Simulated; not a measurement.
# How long does r²SCAN take for CH8Al2Si?

CH8Al2Si has 12 atoms, and is taken here as neutral and with spin multiplicity 1. A run at the r²SCAN-D4/def2-SVP level (108 basis functions) finished in 1.3 s, on 2 threads of an Intel Xeon 6975P-C (Granite Rapids).

Neighbour distances include: Al–Si 2.51 to 2.77 Å, Al–Al 2.83 Å, Si–C 1.88 Å, Al–C 2.05 Å. Single points, run with an electronic-structure code. Hardware for each run: 2 threads of an Intel Xeon 6975P-C (Granite Rapids).
- r²SCAN-D4 (def2-SVP, 108 functions; no search from other starts): 1.3 s; energy −816.82567 hartree, HOMO–LUMO gap 2.88 eV
- HF (STO-3G, 40 functions): 0.14 s; energy −805.61173 hartree

No cost ratio is given, since the runs differ in settings.

The r²SCAN-D4/def2-SVP run was launched with `dft run input.yaml --threads 2 --pin off --max-ram 4350MiB --events-out events.jsonl --progress --plain --runs-dir runs`.

Each time is the wall time of a single run on a shared host, where other jobs can slow it. The program was a development build of December 2026, and later builds may differ in speed. Unless noted, its times include a search for a lower state from other starts. Results belong to these settings; their convergence is not shown here.
